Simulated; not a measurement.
# Timings for C7H6S2: HF and r²SCAN

C7H6S2 (SMILES C#Cc1ccc(CS)s1) has 15 atoms, and is taken here as neutral and with spin multiplicity 1. A run at the r²SCAN-D4/def2-SVP level (164 basis functions) took 2.8 s, on 4 threads of an Arm Neoverse V1. Every run below took under ten seconds.

Neighbour distances: C–S 1.74 to 1.85 Å, C–C 1.20 to 1.48 Å, S–H 1.33 Å, C–H 1.05 to 1.09 Å. Single points, computed with an electronic-structure code. Hardware for each run: 4 threads of an Arm Neoverse V1.

| Method | Basis | Energy (hartree) | Wall time | Notes |
| --- | --- | --- | --- | --- |
| r²SCAN-D4 | def2-SVP (164 functions) | −1066.00194 | 2.8 s | no search from other starts |
| HF | STO-3G (59 functions) | −1051.57269 | 0.32 s |  |

No ratio is drawn from the two times, since the runs differ in settings.

The r²SCAN-D4/def2-SVP run was launched with `dft run input.yaml --threads 4 --pin off --max-ram 7830MiB --events-out events.jsonl --progress --plain --runs-dir runs`.

Times are wall-clock times, each measured once on a host shared with other jobs, which makes it rough. The program was a development build of December 2026, and later builds may differ in speed. Unless noted, its times include a search for a lower state from other starts. Results belong to these settings; their convergence is not shown here.
